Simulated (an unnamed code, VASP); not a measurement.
# Au2SnO3: PBEsol and r²SCAN

The system is a crystal of composition Au2SnO3. A relaxation of cell and atoms at the r²SCAN+rVV10 level (6 atoms, 6×6×8 k mesh) needed 1.8 min in the unnamed code, on 2 threads of an Arm Neoverse V1.

Starting cell: 6 atoms, space group Cmmm, edges of 6.475, 6.475 and 3.256 Å, angles of 90°, 90° and 139.6°, 14.76 Å³ per atom. Relaxation of cell and atoms, computed with the unnamed code. Settings: plane waves to 500 eV with PAW; a 6×6×8 k mesh; no spin polarisation. r²SCAN+rVV10 took 1.8 min on 2 threads of an Arm Neoverse V1. Result: relaxed volume 14.76 Å³/atom, no gap.

The cell is the same as at the start above. Single point with forces and stress, computed with VASP 6.6.1. Settings: plane waves to 600 eV with PAW (Au, O, Sn_d); a 6×6×6 k mesh; no spin polarisation; PBEsol. Result: no gap, pressure 0.0 GPa, largest force 0.039 eV/Å.

The r²SCAN+rVV10 run was launched with `dft run input.yaml --threads 2 --pin off --max-ram 2211MiB --backend cpu --events-out ev --progress --plain --runs-dir out`.

Each time is the wall time of a single run on a host shared with other jobs, which makes it rough. The unnamed code was a development build of December 2026, and later builds may differ in speed. Results belong to these settings; their convergence is not shown here.
